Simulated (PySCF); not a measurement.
# C6H6F3N: results and run times by method

C6H6F3N (SMILES C=C(CCC#N)C(F)(F)F) has 16 atoms, and is taken here as neutral and with spin multiplicity 1. An NMR calculation at the PBE0/def2-SVPD level (257 basis functions) needed 44 s in PySCF, on 1 thread of an Arm Neoverse V1. Every run below took under a minute.

Neighbour distances: C–F 1.34 to 1.35 Å, C–N 1.14 Å, C–C 1.32 to 1.54 Å, C–H 1.08 to 1.09 Å. NMR calculations, computed with PySCF 2.14.0 (with in-house routines). Settings: density fitting. Each one ran with 1 thread of an Arm Neoverse V1.
- OLYP (6-311G**, 216 functions): 53 s; mean C shielding 94.7 ppm, mean H shielding 28.42 ppm, HOMO–LUMO gap 5.50 eV
- BHandHLYP (6-311G**, 216 functions): 33 s; mean C shielding 94.3 ppm, mean H shielding 28.56 ppm, HOMO–LUMO gap 9.89 eV
- PBE0 (def2-SVPD, 257 functions): 44 s; mean C shielding 104.0 ppm, mean H shielding 28.07 ppm, HOMO–LUMO gap 7.63 eV

At the same numerical settings on the same kind of machine, BHandHLYP/6-311G** took about 0.61 times as long as OLYP/6-311G**. A ratio under one can come from fewer iterations or a quieter host. No ratio to OLYP/6-311G** is drawn for PBE0/def2-SVPD, since the runs differ in settings.

Each time is the wall time of a single run on a host shared with other jobs, which makes it rough. Results belong to these settings; their convergence is not shown here.
